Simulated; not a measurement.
C2HKO at 2 levels of theory: results, times and hardware

C2HKO has 5 atoms, and is taken here as neutral and with spin multiplicity 3, which need not be its ground state. A run at the PBE0/def2-TZVPD level (159 basis functions) finished in 26 s, on 2 threads of an Intel Xeon at 2.5 GHz (Skylake/Cascade Lake). Every run below took under a minute.

Neighbour distances include: K–O 2.64 Å, K–C 2.62 to 2.85 Å, C–O 1.22 Å, C–C 1.25 Å. Single point, computed with an electronic-structure code. Settings: def2-TZVPD (159 functions); unrestricted. PBE0 took 26 s on 2 threads of an Intel Xeon at 2.5 GHz (Skylake/Cascade Lake). Result: energy −751.54084 hartree.

Another geometry was used too. Neighbour distances include: K–O 3.21 Å, K–C 2.61 to 2.77 Å, C–O 1.20 Å, C–C 1.25 Å. Single point, computed with an electronic-structure code. Settings: def2-SVP (71 functions); unrestricted; no search from other starts. r²SCAN-D4 took 4.2 s on 2 threads of an Intel Xeon at 2.5 GHz (Skylake/Cascade Lake). Result: energy −751.51491 hartree.

The PBE0/def2-TZVPD run was launched with:
    dft run input.yaml --threads 2 --pin off --max-ram 4350MiB --events-out events.jsonl --progress --plain --runs-dir runs

Times are wall-clock times, each measured once on a host shared with other jobs, which makes it rough. The program was a development build of December 2026, and later builds may differ in speed. Unless noted, its times include a search for a lower state from other starts. Results belong to these settings; their convergence is not shown here.
